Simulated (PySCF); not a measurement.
# C8H6: results and run times by method

C8H6 (SMILES C#CC1=CC(C#C)C1) has 14 atoms, and is taken here as neutral and with spin multiplicity 1. A TDDFT calculation at the PBE0/def2-SVPD level (208 basis functions) took 31 s in PySCF, on 1 thread of an Arm Neoverse V2.

Neighbour distances: C–C 1.20 to 1.56 Å, C–H 1.05 to 1.09 Å. TDDFT calculation with polarisability and fields on a grid, computed with PySCF 2.14.0 (with in-house routines). Settings: def2-SVPD (208 functions); density fitting. PBE0 (6 singlets and 2 triplets) took 31 s on 1 thread of an Arm Neoverse V2. Result: lowest singlet excitation 5.29 eV, HOMO–LUMO gap 6.04 eV.

Another geometry was used too. Neighbour distances: C–C 1.21 to 1.57 Å, C–H 1.07 to 1.11 Å. TDDFT calculation with polarisability, run with PySCF 2.14.0 (with in-house routines). Settings: def2-SVPD (208 functions); density fitting; continuum solvent, chloroform. B3LYP (6 singlets) took 69 s on 1 thread of an Intel Xeon at 2.5 GHz. Result: lowest singlet excitation 5.15 eV, HOMO–LUMO gap 5.58 eV.

Times are wall-clock times, each measured once on a host shared with other jobs, which makes it rough. The results hold for the settings shown, and need not be converged.
